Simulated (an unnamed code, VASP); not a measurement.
# Timings for InGa15Sb15As: HSE06 and more

The system is a periodic cell of composition InGa15Sb15As. A run at the HSE06 level (64 atoms, 1×1×1 k mesh) took 45 s in the unnamed code, on one NVIDIA GB200 GPU and 8 threads of an Arm Neoverse V2.

Cell: 64 atoms, space group P1, edges of 12.216 Å, angles of 90°, 28.48 Å³ per atom. Single points with forces, populations and analysis of states, run with the unnamed code. Settings: a 1×1×1 k mesh; no spin polarisation. Each one ran with one NVIDIA GB200 GPU and 8 threads of an Arm Neoverse V2.
- r²SCAN (plane waves to 500 eV with PAW): 4.9 s; gap 0.36 eV, largest force 0.072 eV/Å
- HSE06 (plane waves to 420 eV with PAW): 45 s; gap 0.77 eV, largest force 0.062 eV/Å

No cost ratio is given, since the runs differ in settings.

The cell is the same as above. Single points with forces and stress, computed with VASP 6.6.1. Settings: no spin polarisation.
- PBEsol (plane waves to 500 eV with PAW (As, Ga_d, In_d, Sb); 1×1×1 shifted mesh; symmetry off; also fields on a grid): gap 0.69 eV, pressure 0.1 GPa, largest force 0.014 eV/Å
- r²SCAN (plane waves to 520 eV with PAW (As, Ga_d, In_d, Sb); 1×1×1 mesh): pressure 0.9 GPa, largest force 0.068 eV/Å

The HSE06 run was launched with `dft run in.yaml --threads 8 --pin off --max-ram 118750MiB --runs-dir r --events-out ev --progress --plain --backend cuda --devices 0, --max-vram 170GiB`.

Times are wall-clock times, each measured once on a host shared with other jobs, which makes it rough. Other jobs may have used the GPU too. The unnamed code was a development build of December 2026, and later builds may differ in speed. Gaps are read on the k mesh, which can miss the band edges. The results hold for the settings shown, and need not be converged.
